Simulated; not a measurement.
# How long does CCSD(T) take for HSO2Cl?

HSO2Cl (SMILES Cl.O=S=O) has 5 atoms, and is taken here as neutral and with spin multiplicity 1. A run at the CCSD(T)/def2-TZVPPD level (199 basis functions) needed 39 s, on 4 threads of an Arm Neoverse V1. Every run below took under a minute.

Neighbour distances: S–O 1.43 to 1.44 Å, Cl–H 1.29 Å. No bond of normal length joins HCl and SO2, which come within 2.06 Å. Single points, run with an electronic-structure code. Each one ran with 4 threads of an Arm Neoverse V1.

| Method | Basis | Energy (hartree) | Correlation energy (hartree) | HOMO–LUMO gap (eV) | Wall time | Notes |
| --- | --- | --- | --- | --- | --- | --- |
| BLYP-D4 | def2-TZVPPD (199 functions) | −1009.53576 | – | – | 1.6 s |  |
| PBE-D4 | def2-TZVPPD (199 functions) | −1009.04053 | – | – | 1.2 s |  |
| B97M-V | def2-TZVPPD (199 functions) | −1009.26559 | – | – | 4.6 s |  |
| r²SCAN-D4 | def2-TZVPPD (199 functions) | −1009.40978 | – | – | 2.6 s |  |
| HF | STO-3G (29 functions) | −995.74850 | – | – | 0.10 s |  |
| B3LYP-D4 | def2-TZVPPD (199 functions) | −1009.57147 | – | – | 1.9 s |  |
| PBE0-D4 | def2-TZVPPD (199 functions) | −1009.08744 | – | 5.08 | 1.8 s |  |
| ωB97M-V | def2-TZVPPD (199 functions) | −1009.45420 | – | – | 5.0 s |  |
| B2PLYP | def2-TZVPPD (199 functions) | −1009.19430 | – | – | 3.3 s | 12 frozen orbitals |
| MP2 | def2-QZVPPD (323 functions) | −1008.37475 | −0.93595 | – | 7.5 s | 12 frozen orbitals |
| CCSD(T) | def2-TZVPPD (199 functions) | −1008.33016 | −0.92275 | – | 39 s | 12 frozen orbitals |

With matching settings and hardware, ωB97M-V/def2-TZVPPD took about 4.0 times as long as PBE-D4/def2-TZVPPD, B2PLYP/def2-TZVPPD about 2.7 times and CCSD(T)/def2-TZVPPD about 31 times. No ratio to PBE-D4/def2-TZVPPD is drawn for MP2/def2-QZVPPD, since the runs differ in settings.

The CCSD(T)/def2-TZVPPD run was launched with `dft run in.yaml --threads 4 --pin off --events-out ev --progress --plain --max-ram 9574MiB`.

Times are wall-clock times, each measured once on a host shared with other jobs, which makes it rough. The program was a development build of December 2026, and later builds may differ in speed. Unless noted, its times include a search for a lower state from other starts. The results hold for the settings shown, and need not be converged.
